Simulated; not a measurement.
# LiHf31O64 at 2 levels of theory: results, times and hardware

The system is a supercell of composition LiHf31O64 with a charge of −1 per cell. A run at the r²SCAN level (96 atoms, 1×1×1 k mesh) finished in 7.2 s, on one NVIDIA H100 GPU and 4 threads of an AMD EPYC 7R13 (Zen 3). Every run below took under ten seconds.

Cell: 96 atoms, edges of 10.323, 10.425 and 10.705 Å, angles of 90°, 99.7° and 90°, 11.83 Å³ per atom. Single points with forces, run with an electronic-structure code. Settings: a 1×1×1 k mesh; no spin polarisation. Each one ran with one NVIDIA H100 GPU and 4 threads of an AMD EPYC 7R13 (Zen 3).
- PBE (plane waves to 420 eV with PAW (an earlier set); started from an earlier run): 5.4 s; gap 0.05 eV, largest force 0.016 eV/Å
- r²SCAN (plane waves to 500 eV with PAW (an earlier set)): 7.2 s; gap 0.05 eV, largest force 0.233 eV/Å

No ratio is drawn from the two times, since the runs differ in settings.

Times are wall-clock times, each measured once on a host shared with other jobs, which makes it rough. Other jobs may have used the GPU too. The times of the program are those of a development build of December 2026. Gaps lie between the cell's highest filled and lowest empty level on the k mesh. Results belong to these settings; their convergence is not shown here.
